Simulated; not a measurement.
# The cost of calculations on HfNH5O2F2

HfNH5O2F2 has 11 atoms, and is taken here as neutral and with spin multiplicity 1. A geometry optimisation at the PBE0/def2-SVP level (127 basis functions) took 1.7 min, on 4 threads of an AMD EPYC 7571. Every run below took under five minutes.

Neighbour distances at the start: Hf–F 1.91 to 1.92 Å, Hf–O 1.91 to 2.02 Å, O–H 0.96 Å, N–H 1.02 to 1.04 Å. No bond of normal length joins HfH2O2F2 and NH3, which come within 2.21 Å. Geometry optimisation, computed with an electronic-structure code. Settings: def2-SVP (127 functions); core potential. PBE0 took 1.7 min on 4 threads of an AMD EPYC 7571. Result: energy −455.50357 hartree, dipole 5.00 D.

Neighbour distances at the start: Hf–F 1.92 to 1.93 Å, Hf–O 1.92 to 2.01 Å, O–H 0.94 Å, N–H 1.01 to 1.03 Å. No bond of normal length joins HfH2O2F2 and NH3, which come within 2.22 Å. Geometry optimisation, run with an electronic-structure code. Settings: def2-SVP (127 functions); core potential. HF took 37 s on 2 threads of an Arm Neoverse N1. Result: energy −453.42699 hartree, dipole 3.07 D.

The PBE0 run was launched with `dft run input.yaml --threads 4 --pin off --max-ram 5120MiB --backend cpu --events-out ev --progress --plain --runs-dir out`.

Times are wall-clock times, each measured once on a host shared with other jobs, which makes it rough. The times of the program are those of a development build of December 2026. Unless noted, its times include a search for a lower state from other starts. The results hold for the settings shown, and need not be converged.
